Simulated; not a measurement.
# In16P15Cl at 3 levels of theory: results, times and hardware

The system is a supercell of composition In16P15Cl with a charge of +2 per cell. A run at the HSE06 level (32 atoms, 1×1×1 shifted k mesh) took 79 s, on 8 threads of an Arm Neoverse V1, building on an earlier run. Every run below took under five minutes.

Cell: 32 atoms, edges of 10.233 Å, angles of 109.5°, 25.78 Å³ per atom. Single points with forces, computed with an electronic-structure code. Settings: a 1×1×1 shifted k mesh; no spin polarisation. Hardware for each run: 8 threads of an Arm Neoverse V1.
- PBE (plane waves to 550 eV with PAW (an earlier set)): 13 s; gap 1.84 eV, largest force 0.003 eV/Å
- r²SCAN (plane waves to 500 eV with PAW (an earlier set)): 15 s; gap 2.18 eV, largest force 0.038 eV/Å
- HSE06 (plane waves to 420 eV with PAW (an earlier set); started from an earlier run; also populations and analysis of states): 79 s; largest force 0.067 eV/Å

No ratio to PBE is drawn for r²SCAN or HSE06, since the runs differ in settings. At one k point in this cell, the results of HSE06 may be off.

The HSE06 run was launched with `dft run input.yaml --threads 8 --pin off --max-ram 19783MiB --backend cpu --events-out ev --progress --plain --runs-dir out`.

Each time is the wall time of a single run on a host shared with other jobs, which makes it rough. The times of the program are those of a development build of December 2026. Gaps lie between the cell's highest filled and lowest empty level on the k mesh. The 1×1×1 mesh is coarse, and a denser one would cost more. The results hold for the settings shown, and need not be converged.
